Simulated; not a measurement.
CH3ClSi2: results and run times by method

CH3ClSi2 has 7 atoms, and is taken here as neutral and with spin multiplicity 1. A run at the CCSD(T)/def2-TZVPP level (199 basis functions) took 57 s, on 2 threads of an Arm Neoverse V2. Every run below took under a minute.

Neighbour distances include: Si–Cl 2.16 Å, Si–Si 2.27 Å, C–Cl 2.01 Å, Si–C 1.78 Å. Single points, run with an electronic-structure code. Settings: def2-TZVPP (199 functions). Each run used 2 threads of an Arm Neoverse V2.

Method     Energy (hartree)  Correlation energy (hartree)  HOMO–LUMO gap (eV)  Wall time  Notes
PBE-D4     −1078.44528       –                             –                   2.6 s
r²SCAN-D4  −1078.86359       –                             –                   5.5 s
B3LYP-D4   −1079.03537       –                             –                   3.5 s
PBE0-D4    −1078.52956       –                             4.59                3.8 s
ωB97M-V    −1078.88363       –                             –                   12 s
CCSD(T)    −1077.49831       −0.66429                      –                   57 s       16 frozen orbitals

With matching settings and hardware, r²SCAN-D4 took about 2.1 times as long as PBE-D4, ωB97M-V about 4.4 times and CCSD(T) about 22 times.

The CCSD(T) run was launched with:
    dft run in.yaml --threads 2 --pin off --events-out ev --progress --plain --max-ram 4352MiB

Each time is the wall time of a single run on a shared host, where other jobs can slow it. The program was a development build of December 2026, and later builds may differ in speed. Unless noted, its times include a search for a lower state from other starts. Results belong to these settings; their convergence is not shown here.
